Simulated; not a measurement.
# How long does full CI take for NaAlH?

NaAlH has 3 atoms, and is taken here as neutral and with spin multiplicity 2. A run at the full CI/cc-pVDZ level (41 basis functions) took 15 s, on 1 thread of an Arm Neoverse V1. Every run below took under a minute.

Neighbour distances: Na–Al 2.98 Å, Al–H 1.64 Å. The geometry need not be a minimum. Single points, run with an electronic-structure code. Each run used 1 thread of an Arm Neoverse V1.

| Method | Basis | Energy (hartree) | Correlation energy (hartree) | Wall time | Notes |
| --- | --- | --- | --- | --- | --- |
| PBE | cc-pVDZ (41 functions) | −405.00841 | – | 3.9 s | unrestricted |
| r²SCAN | cc-pVDZ (41 functions) | −405.20141 | – | 9.0 s | unrestricted |
| HF | cc-pVDZ (41 functions) | −404.30931 | – | 1.2 s | unrestricted |
| B3LYP | cc-pVDZ (41 functions) | −405.30182 | – | 2.4 s | unrestricted |
| PBE0 | cc-pVDZ (41 functions) | −405.04727 | – | 2.8 s | unrestricted |
| ωB97M-V | cc-pVDZ (41 functions) | −405.22395 | – | 13 s | unrestricted |
| B2PLYP | cc-pVDZ (41 functions) | −405.02167 | – | 4.1 s | 10 frozen orbitals; unrestricted |
| MP2 | def2-SVP (38 functions) | −404.22189 | −0.05412 | 0.63 s | 6 frozen orbitals; unrestricted; also forces |
| RPA@PBE | cc-pVDZ (41 functions) | −404.44807 | −0.15048 | 7.0 s | 10 frozen orbitals; unrestricted |
| SC-NEVPT2(3,3) | cc-pVDZ (41 functions) | −404.36596 | – | 2.0 s | frozen core; restricted open-shell |
| CCSD(T) | cc-pVDZ (41 functions) | −404.39030 | −0.08099 | 3.8 s | 10 frozen orbitals; unrestricted |
| CCSDT | def2-SVPD (50 functions) | −404.25406 | −0.08917 | 14 s | 10 frozen orbitals; restricted open-shell |
| CCSDT(Q) | cc-pVDZ (41 functions) | −404.39109 | −0.08178 | 9.0 s | 10 frozen orbitals; unrestricted |
| full CI | cc-pVDZ (41 functions) | −404.39109 | – | 15 s | 10 frozen orbitals; restricted open-shell |

No ratio to PBE/cc-pVDZ is drawn for the higher levels, because of different settings or searches for a lower state. CCSDT(Q)/cc-pVDZ lies 0.79 millihartree below CCSD(T)/cc-pVDZ. The T1 diagnostic reaches 0.050, so coupled cluster is less dependable here than usual.

The full CI/cc-pVDZ run was launched with `dft run in.yaml --threads 1 --pin off --events-out ev --progress --plain --max-ram 2393MiB`.

Times are wall-clock times, each measured once on a host shared with other jobs, which makes it rough. The program was a development build of December 2026, and later builds may differ in speed. Unless noted, its times include a search for a lower state from other starts. Results belong to these settings; their convergence is not shown here.
